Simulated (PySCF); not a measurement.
# C2H3F3K: results and run times by method

C2H3F3K has 9 atoms, and is taken here with a charge of +1 and with spin multiplicity 1. A run at the ωB97X-D3(BJ)/def2-TZVP level (206 basis functions) took 9.2 s in PySCF, on 1 thread of an Arm Neoverse V1. Every run below took under ten seconds.

Neighbour distances include: K–F 2.88 to 2.89 Å, K–C 3.15 Å, C–F 1.35 Å, C–C 1.48 Å. Single points, computed with PySCF 2.14.0 (with in-house routines). Settings: density fitting. Hardware for each run: 1 thread of an Arm Neoverse V1.

| Method | Basis | Energy (hartree) | HOMO–LUMO gap (eV) | Wall time |
| --- | --- | --- | --- | --- |
| OPBE | 6-31G (78 functions) | −977.01480 | 8.24 | 5.9 s |
| ωB97X-D3(BJ) | def2-TZVP (206 functions) | −977.55972 | 14.47 | 9.2 s |

No ratio is drawn from the two times, since the runs differ in settings.

Each time is the wall time of a single run on a host shared with other jobs, which makes it rough. Results belong to these settings; their convergence is not shown here.
